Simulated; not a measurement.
# LiGaSi2O6: results and run times by method

The system is a crystal of composition LiGaSi2O6. A run at the r²SCAN level (20 atoms, 4×4×5 k mesh) finished in 55 s, on 1 thread of an Intel Xeon 6975P-C (Granite Rapids). Every run below took under a minute.

Cell: 20 atoms, space group C2/c, edges of 6.532, 6.532 and 5.340 Å, angles of 105.4°, 105.4° and 83.6°, 10.58 Å³ per atom. Single points with forces, stress, populations and field gradients, computed with an electronic-structure code. Settings: a 4×4×5 k mesh; no spin polarisation. Each run used 1 thread of an Intel Xeon 6975P-C (Granite Rapids).
- PBE (plane waves to 420 eV with PAW): 27 s; gap 4.28 eV, pressure −0.3 GPa, largest force 0.073 eV/Å
- r²SCAN (plane waves to 500 eV with PAW): 55 s; gap 4.99 eV, pressure −6.8 GPa, largest force 0.289 eV/Å

No cost ratio is given, since the runs differ in settings.

The r²SCAN run was launched with `dft run input.yaml --threads 1 --pin off --max-ram 2560MiB --backend cpu --events-out ev --progress --plain --runs-dir out`.

Each time is the wall time of a single run on a shared host, where other jobs can slow it. The times of the program are those of a development build of December 2026. Gaps are read on the k mesh, which can miss the band edges. The results hold for the settings shown, and need not be converged.
